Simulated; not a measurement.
# Timings for Si20Cl4: PBE, HSE06 and more

The system is a slab of composition Si20Cl4. A run at the HSE06 level (24 atoms, 4×6×1 k mesh) finished in 14 min, on 4 threads of an Intel Xeon Platinum 8375C (Ice Lake).

Cell: 24 atoms, edges of 7.735, 3.868 and 30.176 Å, angles of 90°. Single points, computed with an electronic-structure code. Settings: plane waves to 420 eV with PAW (an earlier set); no spin polarisation. Each one ran with 4 threads of an Intel Xeon Platinum 8375C (Ice Lake).

| Method | k mesh | Gap (eV) | Wall time | Notes |
| --- | --- | --- | --- | --- |
| PBE | 6×12×1 | 0.92 | 78 s | also forces |
| HSE06 | 4×6×1 | 1.52 | 14 min | also fields on a grid |

No cost ratio is given, since the runs differ in settings.

Another structure of this composition, at the start: 24 atoms, edges of 7.687, 3.843 and 30.098 Å, angles of 90°. Relaxation of the atoms, computed with an electronic-structure code. Settings: plane waves to 500 eV with PAW (an earlier set); a 4×8×1 k mesh; no spin polarisation. r²SCAN+rVV10 took 4.7 min on 4 threads of an Intel Xeon Platinum 8259CL (Cascade Lake). Result: gap 1.08 eV.

The HSE06 run was launched with `dft run input.yaml --threads 4 --pin off --max-ram 10240MiB --backend cpu --events-out ev --progress --plain --runs-dir out`.

Each time is the wall time of a single run on a shared host, where other jobs can slow it. The times of the program are those of a development build of December 2026. Gaps lie between the cell's highest filled and lowest empty level on the k mesh. The results hold for the settings shown, and need not be converged.
